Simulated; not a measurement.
# The cost of calculations on GeHOCl

GeHOCl (SMILES Cl.[O+]#[Ge-]) has 4 atoms, and is taken here as neutral and with spin multiplicity 1. A run at the r²SCAN-D4/def2-SVP level (69 basis functions) needed 1.6 s, on 1 thread of an Arm Neoverse V2. Every run below took under ten seconds.

Neighbour distances: Ge–O 1.58 Å, Cl–H 1.28 Å. No bond of normal length joins HCl and GeO, which come within 2.80 Å. Single points, computed with an electronic-structure code. Each run used 1 thread of an Arm Neoverse V2.

| Method | Basis | Energy (hartree) | Wall time | Notes |
| --- | --- | --- | --- | --- |
| r²SCAN-D4 | def2-SVP (69 functions) | −2612.48088 | 1.6 s | no search from other starts |
| HF | STO-3G (33 functions) | −2580.68143 | 0.16 s |  |

No cost ratio is given, since the runs differ in settings.

The r²SCAN-D4/def2-SVP run was launched with `dft run input.yaml --threads 1 --pin off --max-ram 2610MiB --events-out events.jsonl --progress --plain --runs-dir runs`.

Each time is the wall time of a single run on a host shared with other jobs, which makes it rough. The times of the program are those of a development build of December 2026. Unless noted, its times include a search for a lower state from other starts. The results hold for the settings shown, and need not be converged.
